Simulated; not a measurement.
# Timings for C2H9InOSe: PBE and PBE0

C2H9InOSe (SMILES [CH3][In-]([CH3])([OH])[SeH2+]) has 14 atoms, and is taken here as neutral and with spin multiplicity 1. A geometry optimisation at the PBE0-D4/def2-TZVP level (245 basis functions) finished in 2.5 min, on 4 threads of an AMD EPYC 9R45 (Zen 5). Every run below took under five minutes.

Neighbour distances at the start include: In–Se 3.01 Å, In–O 2.08 Å, In–C 2.17 to 2.18 Å, Se–H 1.48 to 1.50 Å. Geometry optimisation, computed with an electronic-structure code. Settings: def2-TZVP (245 functions); core potential. PBE0-D4 took 2.5 min on 4 threads of an AMD EPYC 9R45 (Zen 5). Result: energy −2748.19859 hartree, dipole 2.73 D.

Neighbour distances at the start include: In–Se 2.60 Å, In–O 1.99 Å, In–C 2.12 to 2.17 Å, Se–H 1.53 to 1.56 Å. Geometry optimisation, computed with an electronic-structure code. Settings: def2-SVP (145 functions); core potential. PBE-D4 took 39 s on 4 threads of an AMD EPYC 9R45 (Zen 5). Result: energy −2747.57331 hartree, dipole 1.83 D.

The PBE0-D4/def2-TZVP run was launched with `dft run in.yaml --threads 4 --pin off --events-out ev --progress --plain --max-ram 11315MiB`.

Each time is the wall time of a single run on a host shared with other jobs, which makes it rough. The times of the program are those of a development build of December 2026. Unless noted, its times include a search for a lower state from other starts. The results hold for the settings shown, and need not be converged.
